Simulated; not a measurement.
Timings for C7H12ClFN2Zr: BLYP and PBE-QIDH

C7H12ClFN2Zr has 24 atoms, and is taken here with a charge of +1 and with spin multiplicity 2. A run at the PBE-QIDH/cc-pVTZ-DK level (579 basis functions) finished in 91 s, on one NVIDIA H100 GPU and 11 threads of an AMD EPYC 7R13 (Zen 3).

Neighbour distances include: Zr–Cl 2.50 Å, Zr–N 2.00 to 2.11 Å, Zr–C 2.45 to 3.08 Å, C–F 1.15 Å. The geometry need not be a minimum. Single point with forces, run with an electronic-structure code. Settings: cc-pVTZ-DK (579 functions); unrestricted. PBE-QIDH (29 frozen orbitals) took 91 s on one NVIDIA H100 GPU and 11 threads of an AMD EPYC 7R13 (Zen 3). Result: energy −4541.82919 hartree.

A busy host probably lengthened the run of PBE-QIDH.

Another geometry was used too. Neighbour distances include: Zr–Cl 2.45 Å, Zr–N 1.99 to 2.06 Å, Zr–C 2.41 to 3.01 Å, C–F 1.35 Å. The geometry need not be a minimum. Single point, run with an electronic-structure code. Settings: STO-3G (98 functions); unrestricted; no search from other starts. BLYP took 5.0 s on 11 threads of an AMD EPYC 7R13 (Zen 3). Result: energy −4436.78841 hartree.

A busy host probably lengthened the run of BLYP.

The PBE-QIDH/cc-pVTZ-DK run was launched with:
    dft run in.yaml --threads 11 --pin off --events-out ev --progress --plain --max-ram 174080MiB --backend cuda --devices 0, --max-vram 75GiB

Times are wall-clock times, each measured once on a host shared with other jobs, which makes it rough. The program was a development build of December 2026, and later builds may differ in speed. Unless noted, its times include a search for a lower state from other starts. Results belong to these settings; their convergence is not shown here.
